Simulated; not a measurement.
# How long does B3LYP take for MnI2?

MnI2 has 3 atoms, and is taken here as neutral and with spin multiplicity 4, which need not be its ground state. A run at the B3LYP-D4/def2-TZVP level (145 basis functions) needed 2.4 min, on 2 threads of an Arm Neoverse N1, building on an earlier run. Every run below took under five minutes.

Neighbour distances: Mn–I 2.51 Å. Single points, run with an electronic-structure code. Settings: def2-TZVP (145 functions); unrestricted; no search from other starts; core potential; started from an earlier run. Hardware for each run: 2 threads of an Arm Neoverse N1.

| Method | Energy (hartree) | Wall time |
| --- | --- | --- |
| LDA | −1743.30921 | 25 s |
| PBE-D4 | −1746.24668 | 72 s |
| r²SCAN-D4 | −1746.71310 | 79 s |
| HF | −1743.21898 | 1.9 min |
| B3LYP-D4 | −1746.71937 | 2.4 min |
| HSE06-D4 | −1746.30117 | 1.7 min |
| PBE0-D4 | −1746.31098 | 1.9 min |

No ratio to PBE-D4 is drawn for the higher levels, because of a start from an earlier run. ⟨S²⟩ of the unrestricted determinant reaches 4.77, against 3.75 for a pure spin state.

The B3LYP-D4 run was launched with `dft run in.yaml --threads 2 --pin off --events-out ev --progress --plain --max-ram 4352MiB`.

Each time is the wall time of a single run on a host shared with other jobs, which makes it rough. The program was a development build of December 2026, and later builds may differ in speed. The results hold for the settings shown, and need not be converged.
